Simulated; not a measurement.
# Timings for B3N: PBE and r²SCAN

The system is a crystal of composition B3N. A run at the r²SCAN level (4 atoms, 18×18×18 k mesh) took 45 s, on 1 thread of an Arm Neoverse V1. Every run below took under five minutes.

Cell: 4 atoms, space group R3m, edges of 5.061 Å, angles of 29.2°, 6.82 Å³ per atom. Single points with forces and stress, run with an electronic-structure code. Settings: an 18×18×18 k mesh; no spin polarisation. Each run used 1 thread of an Arm Neoverse V1.
- PBE (plane waves to 420 eV with PAW; also bands on a path, DOS, Bader charges, populations and fields on a grid): 2.1 min; no gap, pressure 0.0 GPa, largest force 0.001 eV/Å
- r²SCAN (plane waves to 500 eV with PAW): 45 s; no gap, pressure −1.6 GPa, largest force 0.112 eV/Å

No cost ratio is given, since the runs differ in settings.

The r²SCAN run was launched with `dft run input.yaml --threads 1 --pin off --max-ram 2560MiB --backend cpu --events-out ev --progress --plain --runs-dir out`.

Times are wall-clock times, each measured once on a host shared with other jobs, which makes it rough. The times of the program are those of a development build of December 2026. The results hold for the settings shown, and need not be converged.
